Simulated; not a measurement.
# Si2HO2ClF at 3 levels of theory: results, times and hardware

Si2HO2ClF has 7 atoms, and is taken here as neutral and with spin multiplicity 2. A run at the CCSD(T)/def2-SVP level (101 basis functions) took 19 s, on 2 threads of an Intel Xeon Platinum 8488C (Sapphire Rapids). Every run below took under a minute.

Neighbour distances include: Si–Cl 2.05 Å, Si–Si 2.42 Å, Si–F 1.62 Å, Si–O 1.70 Å. Single points, run with an electronic-structure code. Settings: unrestricted. Each one ran with 2 threads of an Intel Xeon Platinum 8488C (Sapphire Rapids).

| Method | Basis | Energy (hartree) | Correlation energy (hartree) | Wall time | Notes |
| --- | --- | --- | --- | --- | --- |
| MP2 | def2-TZVPP (233 functions) | −1288.61678 | −1.10222 | 7.8 s | 18 frozen orbitals |
| CCSD(T) | def2-SVP (101 functions) | −1287.68593 | −0.88531 | 19 s | 18 frozen orbitals |

No cost ratio is given, since the runs differ in settings.

Another geometry was used too. Neighbour distances include: Si–Cl 1.96 Å, Si–Si 2.41 Å, Si–F 1.60 Å, Si–O 1.67 Å. Single point, computed with an electronic-structure code. Settings: def2-SVP (101 functions); unrestricted; no search from other starts. r²SCAN-D4 took 2.6 s on 2 threads of an Intel Xeon Platinum 8488C (Sapphire Rapids). Result: energy −1289.56556 hartree.

The CCSD(T)/def2-SVP run was launched with `dft run input.yaml --threads 2 --pin off --max-ram 4350MiB --events-out events.jsonl --progress --plain --runs-dir runs`.

Each time is the wall time of a single run on a shared host, where other jobs can slow it. The times of the program are those of a development build of December 2026. Unless noted, its times include a search for a lower state from other starts. Results belong to these settings; their convergence is not shown here.
